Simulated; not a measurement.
# What HF and r²SCAN cost for AlSnH5S

AlSnH5S has 8 atoms, and is taken here as neutral and with spin multiplicity 1. A run at the r²SCAN-D4/def2-SVP level (87 basis functions) needed 1.9 s, on 2 threads of an Arm Neoverse V1. Every run below took under ten seconds.

Neighbour distances include: Sn–S 2.58 Å, Al–Sn 2.93 Å, Al–S 2.39 Å, Sn–H 1.86 Å. Single points, run with an electronic-structure code. Each run used 2 threads of an Arm Neoverse V1.

| Method | Basis | Energy (hartree) | Wall time | Notes |
| --- | --- | --- | --- | --- |
| r²SCAN-D4 | def2-SVP (87 functions) | −857.75140 | 1.9 s | no search from other starts; core potential |
| HF | STO-3G (50 functions) | −6598.34633 | 0.40 s |  |

No cost ratio is given, since the runs differ in settings.

The r²SCAN-D4/def2-SVP run was launched with `dft run input.yaml --threads 2 --pin off --max-ram 4350MiB --events-out events.jsonl --progress --plain --runs-dir runs`.

Times are wall-clock times, each measured once on a shared host, where other jobs can slow it. The program was a development build of December 2026, and later builds may differ in speed. Unless noted, its times include a search for a lower state from other starts. Results belong to these settings; their convergence is not shown here.
